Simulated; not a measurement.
# Rb3H3 at 10 levels of theory: results, times and hardware

Rb3H3 has 6 atoms, and is taken here as neutral and with spin multiplicity 1. A run at the CCSD(T)/def2-TZVPD level (126 basis functions) finished in 13 s, on 4 threads of an Arm Neoverse V1, building on an earlier run. Every run below took under a minute.

Neighbour distances: Rb–Rb 4.70 Å, Rb–H 2.63 Å. Single points, computed with an electronic-structure code. Settings: core potential; started from an earlier run. Hardware for each run: 4 threads of an Arm Neoverse V1.

| Method | Basis | Energy (hartree) | Correlation energy (hartree) | HOMO–LUMO gap (eV) | Wall time | Notes |
| --- | --- | --- | --- | --- | --- | --- |
| BLYP-D4 | def2-TZVP (117 functions) | −73.94614 | – | 2.53 | 1.8 s | no search from other starts |
| PBE-D4 | def2-TZVP (117 functions) | −74.02820 | – | 2.63 | 1.4 s | no search from other starts |
| B97M-V | def2-TZVP (117 functions) | −74.11919 | – | 3.01 | 8.0 s | no search from other starts |
| r²SCAN-D4 | def2-TZVP (117 functions) | −74.07637 | – | 3.33 | 3.2 s | no search from other starts |
| HF | def2-TZVP (117 functions) | −73.09261 | – | 7.27 | 0.35 s | no search from other starts |
| PBE0-D4 | def2-TZVP (117 functions) | −74.03000 | – | 4.04 | 2.5 s | also forces |
| PBE-QIDH | def2-TZVP (117 functions) | −73.81290 | – | – | 2.1 s | no frozen orbitals; no search from other starts |
| MP2 | def2-TZVP (117 functions) | −73.35004 | −0.25743 | – | 0.55 s | no frozen orbitals; no search from other starts |
| RPA@PBE | def2-TZVP (117 functions) | −73.54956 | −0.47368 | – | 2.5 s | no frozen orbitals; no search from other starts |
| CCSD(T) | def2-TZVPD (126 functions) | −73.41457 | −0.32098 | – | 13 s | no frozen orbitals; no search from other starts |

No ratio to PBE-D4/def2-TZVP is drawn for the higher levels, because of different settings or a start from an earlier run.

The CCSD(T)/def2-TZVPD run was launched with `dft run in.yaml --threads 4 --pin off --events-out ev --progress --plain --max-ram 3916MiB`.

Times are wall-clock times, each measured once on a host shared with other jobs, which makes it rough. The program was a development build of December 2026, and later builds may differ in speed. Unless noted, its times include a search for a lower state from other starts. The results hold for the settings shown, and need not be converged.
